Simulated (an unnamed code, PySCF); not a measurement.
The cost of calculations on C2H8O2Si

C2H8O2Si (SMILES CO[SiH](C)O) has 13 atoms, and is taken here as neutral and with spin multiplicity 1. A run at the CCSD(T)/def2-TZVPP level (278 basis functions) finished in 16 s in the unnamed code, on one NVIDIA H100 GPU and 2 threads of an AMD EPYC 7R13 (Zen 3).

Neighbour distances include: Si–O 1.64 Å, Si–C 1.85 Å, C–O 1.41 Å, Si–H 1.49 Å. Single points, computed with the unnamed code. Hardware for each run: one NVIDIA H100 GPU and 2 threads of an AMD EPYC 7R13 (Zen 3).

Method     Basis                       Energy (hartree)  Correlation energy (hartree)  HOMO–LUMO gap (eV)  Dipole (D)  Wall time  Notes
PBE-D4     def2-TZVPP (278 functions)  −520.75242        –                             6.50                1.20        4.4 s      also forces
r²SCAN-D4  def2-TZVPP (278 functions)  −521.02777        –                             7.45                1.26        8.5 s      also forces
B3LYP-D4   def2-TZVPP (278 functions)  −521.21998        –                             8.34                1.35        12 s       also forces
PBE0-D4    def2-TZVPP (278 functions)  −520.79814        –                             8.89                –           6.5 s
ωB97X-V    def2-TZVPP (278 functions)  −521.05698        –                             13.26               –           12 s
B2PLYP     def2-TZVPP (278 functions)  −520.88295        –                             –                   –           11 s       9 frozen orbitals
MP2        def2-QZVPP (538 functions)  −520.31527        −1.02415                      –                   –           17 s       9 frozen orbitals
CCSD(T)    def2-TZVPP (278 functions)  −520.30033        −1.03019                      –                   –           16 s       9 frozen orbitals

No ratio to PBE-D4/def2-TZVPP is drawn for the higher levels, because of different settings or a GPU on a shared host. A busy host probably lengthened several of these runs.

Another geometry was used too. Neighbour distances include: Si–O 1.66 to 1.67 Å, Si–C 1.86 Å, C–O 1.40 Å, Si–H 1.50 Å. NMR calculations, run with PySCF 2.14.0 (with in-house routines). Settings: pcSseg-2 (299 functions); density fitting. Hardware for each run: 1 thread of an Arm Neoverse V2.

Method  Mean C shielding (ppm)  Mean H shielding (ppm)  HOMO–LUMO gap (eV)
PBE     154.5                   28.89                   6.22
PBE0    159.7                   29.04                   8.53

The CCSD(T)/def2-TZVPP run was launched with:
    dft run in.yaml --threads 2 --pin off --events-out ev --progress --plain --max-ram 32768MiB --backend cuda --devices 0, --max-vram 18GiB

Times are wall-clock times, each measured once on a shared host, where other jobs can slow it. Other jobs may have used the GPU too. The times of the unnamed code are those of a development build of December 2026. Unless noted, its times include a search for a lower state from other starts. Results belong to these settings; their convergence is not shown here.
